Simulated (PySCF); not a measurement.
How long does PBE0 take for CH3Cl2MgNa?

CH3Cl2MgNa has 8 atoms, and is taken here as neutral and with spin multiplicity 1. An NMR calculation at the PBE0/pcSseg-2 level (220 basis functions) took 37 s in PySCF, on 1 thread of an Arm Neoverse V1. Every run below took under a minute.

Neighbour distances include: Mg–Cl 2.38 to 2.39 Å, Na–Cl 2.54 Å, Na–Mg 3.34 Å, Mg–C 2.09 Å. TDDFT calculation with polarisability, run with PySCF 2.14.0 (with in-house routines). Settings: def2-SVPD (137 functions); density fitting. CAM-B3LYP (6 singlets and 2 triplets) took 21 s on 1 thread of an Arm Neoverse V1. Result: lowest singlet excitation 5.20 eV, HOMO–LUMO gap 6.86 eV.

The geometry is the same as above. NMR calculation with field gradients and a triplet excitation, computed with PySCF 2.14.0 (with in-house routines). Settings: pcSseg-2 (220 functions); density fitting. PBE0 took 37 s on 1 thread of an Arm Neoverse V1. Result: mean C shielding 207.8 ppm, mean H shielding 32.37 ppm, HOMO–LUMO gap 4.97 eV.

Each time is the wall time of a single run on a shared host, where other jobs can slow it. The results hold for the settings shown, and need not be converged.
